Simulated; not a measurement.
# Timings for CH4NSi: PBE, CCSD(T) and more

CH4NSi has 7 atoms, and is taken here with a charge of +1 and with spin multiplicity 1. A run at the CCSD(T)/def2-TZVPP level (160 basis functions) finished in 16 s, on 2 threads of an Arm Neoverse V1. Every run below took under a minute.

Neighbour distances: Si–N 1.61 Å, C–N 1.25 Å, Si–H 1.47 Å, C–H 1.09 Å. Single points, run with an electronic-structure code. Settings: def2-TZVPP (160 functions). Each run used 2 threads of an Arm Neoverse V1.
- PBE-D4: 1.4 s; energy −384.22403 hartree
- r²SCAN-D4: 2.8 s; energy −384.40657 hartree
- B3LYP-D4: 1.8 s; energy −384.52379 hartree
- PBE0-D4: 1.9 s; energy −384.25420 hartree, HOMO–LUMO gap 6.30 eV
- ωB97M-V: 6.0 s; energy −384.42790 hartree
- CCSD(T) (7 frozen orbitals): 16 s; energy −383.84895 hartree, correlation energy −0.50078 hartree

On like hardware and at like settings, r²SCAN-D4 took about 2.0 times as long as PBE-D4, ωB97M-V about 4.3 times and CCSD(T) about 11 times.

The CCSD(T) run was launched with `dft run in.yaml --threads 2 --pin off --events-out ev --progress --plain --max-ram 4352MiB`.

Times are wall-clock times, each measured once on a shared host, where other jobs can slow it. The times of the program are those of a development build of December 2026. Unless noted, its times include a search for a lower state from other starts. Results belong to these settings; their convergence is not shown here.
